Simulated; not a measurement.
# C3H18Al3N3: results and run times by method

C3H18Al3N3 has 27 atoms, and is taken here as neutral and with spin multiplicity 3, which need not be its ground state. A run at the PBE0-D4/def2-TZVP level (405 basis functions) needed 1.7 min, on 4 threads of an Arm Neoverse V2. Every run below took under five minutes.

Neighbour distances include: Al–N 1.97 to 1.98 Å, C–N 1.49 Å, Al–H 1.61 Å, N–H 1.03 Å. Single points, computed with an electronic-structure code. Settings: def2-TZVP (405 functions); unrestricted; no search from other starts. Each one ran with 4 threads of an Arm Neoverse V2.
- PBE-D4 (started from an earlier run): 48 s; energy −1015.99936 hartree
- r²SCAN-D4 (started from an earlier run): 96 s; energy −1016.52537 hartree
- PBE0-D4: 1.7 min; energy −1016.08573 hartree

No ratio to PBE-D4 is drawn for r²SCAN-D4 or PBE0-D4, because of different settings or a start from an earlier run.

The PBE0-D4 run was launched with `dft run in.yaml --threads 4 --pin off --events-out ev --progress --plain --max-ram 6963MiB`.

Each time is the wall time of a single run on a shared host, where other jobs can slow it. The times of the program are those of a development build of December 2026. The results hold for the settings shown, and need not be converged.
